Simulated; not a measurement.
# The cost of calculations on Ge2Si2H10

Ge2Si2H10 (SMILES [GeH3][SiH2][SiH2][GeH3]) has 14 atoms, and is taken here as neutral and with spin multiplicity 1. A run at the CCSD(T)/def2-SVP level (150 basis functions) took 28 s, on 4 threads of an Arm Neoverse V2. Every run below took under a minute.

Neighbour distances: Ge–Si 2.38 Å, Si–Si 2.34 Å, Ge–H 1.54 Å, Si–H 1.49 Å. Single points, run with an electronic-structure code. Each one ran with 4 threads of an Arm Neoverse V2.

| Method | Basis | Energy (hartree) | Correlation energy (hartree) | HOMO–LUMO gap (eV) | Dipole (D) | Wall time | Notes |
| --- | --- | --- | --- | --- | --- | --- | --- |
| BLYP-D4 | def2-TZVPP (320 functions) | −4739.11843 | – | 5.69 | – | 4.0 s |  |
| revPBE-D4 | def2-TZVPP (320 functions) | −4738.60596 | – | 5.75 | – | 3.9 s |  |
| B97M-V | def2-TZVPP (320 functions) | −4738.10236 | – | 6.09 | – | 18 s |  |
| r²SCAN-D4 | def2-TZVPP (320 functions) | −4738.94598 | – | 6.18 | 0.23 | 9.5 s | also forces |
| BHLYP-D4 | def2-TZVPP (320 functions) | −4738.98866 | – | 9.34 | – | 8.0 s |  |
| HSE06-D4 | def2-TZVPP (320 functions) | −4738.23953 | – | 6.78 | – | 9.0 s |  |
| PBE0-D4 | def2-TZVPP (320 functions) | −4738.25389 | – | 7.54 | – | 8.0 s |  |
| B2PLYP | def2-TZVPP (320 functions) | −4738.02007 | – | – | – | 13 s | 28 frozen orbitals |
| MP2 | def2-TZVPP (320 functions) | −4735.22180 | −0.78711 | – | – | 9.0 s | 28 frozen orbitals |
| RPA@PBE | def2-TZVPP (320 functions) | −4735.73898 | −1.39559 | – | – | 11 s | 28 frozen orbitals |
| CCSD(T) | def2-SVP (150 functions) | −4734.46452 | −0.76327 | – | – | 28 s | 28 frozen orbitals |

On like hardware and at like settings, B2PLYP/def2-TZVPP took about 3.2 times as long as BLYP-D4/def2-TZVPP, MP2/def2-TZVPP about 2.2 times and RPA@PBE/def2-TZVPP about 2.7 times. No ratio to BLYP-D4/def2-TZVPP is drawn for r²SCAN-D4/def2-TZVPP or CCSD(T)/def2-SVP, since the runs differ in settings.

The CCSD(T)/def2-SVP run was launched with `dft run in.yaml --threads 4 --pin off --events-out ev --progress --plain --max-ram 11315MiB`.

Times are wall-clock times, each measured once on a host shared with other jobs, which makes it rough. The times of the program are those of a development build of December 2026. Unless noted, its times include a search for a lower state from other starts. Results belong to these settings; their convergence is not shown here.
